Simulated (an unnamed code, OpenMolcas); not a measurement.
What HF and CCSD(T) cost for S2F2

S2F2 has 4 atoms, and is taken here with a charge of −1 and with spin multiplicity 2. A run at the CCSD(T)/ANO-L-VDZ level (44 basis functions) took 8.4 s in OpenMolcas, on 1 thread of an Arm Neoverse V1.

Neighbour distances: S–S 1.92 Å, S–F 1.69 Å. Single points, computed with OpenMolcas 26.06.

Method   Basis                     Energy (hartree)  Wall time  Hardware                   Notes
HF       3-21G (44 functions)      −988.73745        5.4 s      1 thread, Arm Neoverse V2  unrestricted; Cholesky decomposition
CCSD(T)  ANO-L-VDZ (44 functions)  −994.17060        8.4 s      1 thread, Arm Neoverse V1  12 frozen orbitals; restricted open-shell

No ratio is drawn from the two times, since the runs differ in hardware and settings. The highest filled level lies above zero in at least one run, where the extra charge is then held only by the finite basis.

Another geometry was used too. Neighbour distances: S–S 1.89 Å, S–F 1.63 Å. Single point, computed with the unnamed code. Settings: 6-31++G** (80 functions); unrestricted; ωB97M-V. Result: energy −995.90265 hartree.

The CCSD(T)/ANO-L-VDZ run was launched with:
    pymolcas job.inp > job.log

Each time is the wall time of a single run on a host shared with other jobs, which makes it rough. The unnamed code was a development build of December 2026. The results hold for the settings shown, and need not be converged.
